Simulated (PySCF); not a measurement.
# What M06-2X and PBE0 cost for CH5OSi2

CH5OSi2 has 9 atoms, and is taken here with a charge of +1 and with spin multiplicity 1. A run at the PBE0-D3(BJ)/def2-TZVP level (166 basis functions) needed 8.3 s in PySCF, on 1 thread of an Arm Neoverse N1.

Neighbour distances: Si–O 1.56 to 1.73 Å, Si–C 1.87 Å, Si–H 1.44 to 1.48 Å, C–H 1.09 Å. Single point, run with PySCF 2.14.0 (with in-house routines). Settings: def2-TZVP (166 functions); density fitting. M06-2X took 16 s on 1 thread of an Intel Xeon at 2.7 GHz. Result: energy −695.04482 hartree, HOMO–LUMO gap 5.64 eV.

Another geometry was used too. Neighbour distances: Si–O 1.56 to 1.74 Å, Si–C 1.87 Å, Si–H 1.44 to 1.48 Å, C–H 1.09 Å. Single point, computed with PySCF 2.14.0 (with in-house routines). Settings: def2-TZVP (166 functions); density fitting. PBE0-D3(BJ) took 8.3 s on 1 thread of an Arm Neoverse N1. Result: energy −694.75906 hartree, HOMO–LUMO gap 3.86 eV.

Each time is the wall time of a single run on a host shared with other jobs, which makes it rough. Results belong to these settings; their convergence is not shown here.
